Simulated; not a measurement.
# Sn3Bi2: results and run times by method

Sn3Bi2 has 5 atoms, and is taken here as neutral and with spin multiplicity 1. A run at the CCSD(T)/def2-SVP level (130 basis functions) finished in 2.2 min, on 4 threads of an Intel Xeon at 2.5 GHz, building on an earlier run.

Neighbour distances: Sn–Bi 2.83 to 2.84 Å, Sn–Sn 3.03 to 3.34 Å. Single points, computed with an electronic-structure code. Settings: no search from other starts; core potential; started from an earlier run. Each one ran with 4 threads of an Intel Xeon at 2.5 GHz.

| Method | Basis | Energy (hartree) | Correlation energy (hartree) | HOMO–LUMO gap (eV) | Dipole (D) | Wall time | Notes |
| --- | --- | --- | --- | --- | --- | --- | --- |
| PBE-D4 | def2-TZVP (250 functions) | −1072.43854 | – | 1.22 | 0.34 | 16 s | also forces |
| r²SCAN-D4 | def2-TZVP (250 functions) | −1072.79808 | – | 1.39 | – | 22 s |  |
| B3LYP-D4 | def2-TZVP (250 functions) | −1072.73582 | – | 2.10 | – | 28 s |  |
| PBE0-D4 | def2-TZVP (250 functions) | −1072.38953 | – | 2.39 | – | 26 s |  |
| ωB97M-V | def2-TZVP (250 functions) | −1072.04978 | – | 5.46 | – | 78 s |  |
| CCSD(T) | def2-SVP (130 functions) | −1067.85347 | −0.58243 | – | – | 2.2 min | 20 frozen orbitals |

No ratio to PBE-D4/def2-TZVP is drawn for the higher levels, since the runs differ in settings.

The CCSD(T)/def2-SVP run was launched with `dft run in.yaml --threads 4 --pin off --events-out ev --progress --plain --max-ram 4787MiB`.

Times are wall-clock times, each measured once on a shared host, where other jobs can slow it. The program was a development build of December 2026, and later builds may differ in speed. The results hold for the settings shown, and need not be converged.
